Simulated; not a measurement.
# Timings for CH2BrI: HF and r²SCAN

CH2BrI (SMILES Br.[CH]I) has 5 atoms, and is taken here as neutral and with spin multiplicity 1. A run at the r²SCAN-D4/def2-SVP level (82 basis functions) needed 1.4 s, on 2 threads of an Intel Xeon Platinum 8259CL (Cascade Lake).

Neighbour distances: C–I 2.03 Å, Br–H 1.40 Å, C–H 1.10 Å. No bond of normal length joins CHI and HBr, which come within 3.22 Å. Single points, run with an electronic-structure code. Hardware for each run: 2 threads of an Intel Xeon Platinum 8259CL (Cascade Lake).
- r²SCAN-D4 (def2-SVP, 82 functions; no search from other starts; core potential): 1.4 s; energy −2910.74919 hartree
- HF (STO-3G, 52 functions): 0.60 s; energy −9433.73881 hartree

No cost ratio is given, since the runs differ in settings.

The r²SCAN-D4/def2-SVP run was launched with `dft run input.yaml --threads 2 --pin off --max-ram 4350MiB --events-out events.jsonl --progress --plain --runs-dir runs`.

Times are wall-clock times, each measured once on a host shared with other jobs, which makes it rough. The times of the program are those of a development build of December 2026. Unless noted, its times include a search for a lower state from other starts. The results hold for the settings shown, and need not be converged.
